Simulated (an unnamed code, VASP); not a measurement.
# Lu2AsN at 3 levels of theory: results, times and hardware

The system is a crystal of composition Lu2AsN. A run at the HSE06 level (4 atoms, 4×4×2 k mesh) finished in 28 s in the unnamed code, on 4 threads of an Arm Neoverse N1.

Cell: 4 atoms, space group P4/mmm, edges of 3.718, 3.718 and 5.295 Å, angles of 90°, 18.30 Å³ per atom. Single points, computed with the unnamed code. Settings: no spin polarisation.

| Method | Basis | k mesh | Gap (eV) | Pressure (GPa) | Wall time | Hardware | Notes |
| --- | --- | --- | --- | --- | --- | --- | --- |
| PBE | PAW, 420 eV | 6×6×4 | none | – | 9.5 s | 4 threads, Arm Neoverse V2 | also bands on a path, fields on a grid and Wannier functions |
| r²SCAN | PAW, 500 eV | 6×6×4 | none | 0.0 | 8.9 s | 4 threads, Arm Neoverse N1 | also forces and stress |
| HSE06 | PAW, 420 eV | 4×4×2 | none | 1.4 | 28 s | 4 threads, Arm Neoverse N1 | also forces and stress |

No ratio to PBE is drawn for r²SCAN or HSE06, since the runs differ in hardware and settings.

The cell is the same as above. Single points with forces and stress, computed with VASP 6.6.1. Settings: an 8×8×6 k mesh; no spin polarisation. Each one ran with 1 MPI rank on an AMD EPYC (Zen 5).

| Method | Basis | Gap (eV) | Pressure (GPa) |
| --- | --- | --- | --- |
| PBE | PAW (As, Lu, N), 600 eV | none | 2.2 |
| r²SCAN | PAW (As, Lu, N), 660 eV | none | 0.9 |

Starting cell: 4 atoms, space group P4/mmm, edges of 3.735, 3.735 and 5.325 Å, angles of 90°, 18.57 Å³ per atom. Relaxation of cell and atoms, computed with VASP 6.6.1. Settings: plane waves to 600 eV with PAW (As, Lu, N); a 6×6×4 k mesh; no spin polarisation. r²SCAN result: relaxed volume 18.44 Å³/atom, no gap.

The HSE06 run was launched with `dft run input.yaml --threads 4 --pin off --max-ram 3686MiB --backend cpu --events-out ev --progress --plain --runs-dir out`.

Times are wall-clock times, each measured once on a shared host, where other jobs can slow it. The times of the unnamed code are those of a development build of December 2026. The 4×4×2 mesh is coarse, and a denser one would cost more. Results belong to these settings; their convergence is not shown here.
